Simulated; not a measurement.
# How long does CCSD(T) take for C6H4FN?

C6H4FN (SMILES C#Cc1[nH]ccc1F) has 12 atoms, and is taken here as neutral and with spin multiplicity 1. A run at the CCSD(T)/def2-SVP level (132 basis functions) finished in 32 s, on 2 threads of an Intel Xeon Platinum 8488C (Sapphire Rapids).

Neighbour distances include: C–F 1.33 Å, C–N 1.36 to 1.39 Å, C–C 1.22 to 1.41 Å, N–H 1.01 Å. Single points, computed with an electronic-structure code. Each run used 2 threads of an Intel Xeon Platinum 8488C (Sapphire Rapids).

| Method | Basis | Energy (hartree) | Correlation energy (hartree) | Wall time | Notes |
| --- | --- | --- | --- | --- | --- |
| MP2 | def2-TZVPP (304 functions) | −384.85388 | −1.37506 | 14 s | 8 frozen orbitals |
| CCSD(T) | def2-SVP (132 functions) | −384.22918 | −1.18968 | 32 s | 8 frozen orbitals |

No cost ratio is given, since the runs differ in settings.

Another geometry was used too. Neighbour distances include: C–F 1.34 Å, C–N 1.35 to 1.37 Å, C–C 1.20 to 1.40 Å, N–H 1.01 Å. Single point, run with an electronic-structure code. Settings: def2-SVP (132 functions); no search from other starts. r²SCAN-D4 took 1.8 s on 2 threads of an Intel Xeon Platinum 8488C (Sapphire Rapids). Result: energy −385.05900 hartree, HOMO–LUMO gap 4.38 eV.

The CCSD(T)/def2-SVP run was launched with `dft run input.yaml --threads 2 --pin off --max-ram 5220MiB --events-out events.jsonl --progress --plain --runs-dir runs`.

Times are wall-clock times, each measured once on a shared host, where other jobs can slow it. The times of the program are those of a development build of December 2026. Unless noted, its times include a search for a lower state from other starts. Results belong to these settings; their convergence is not shown here.
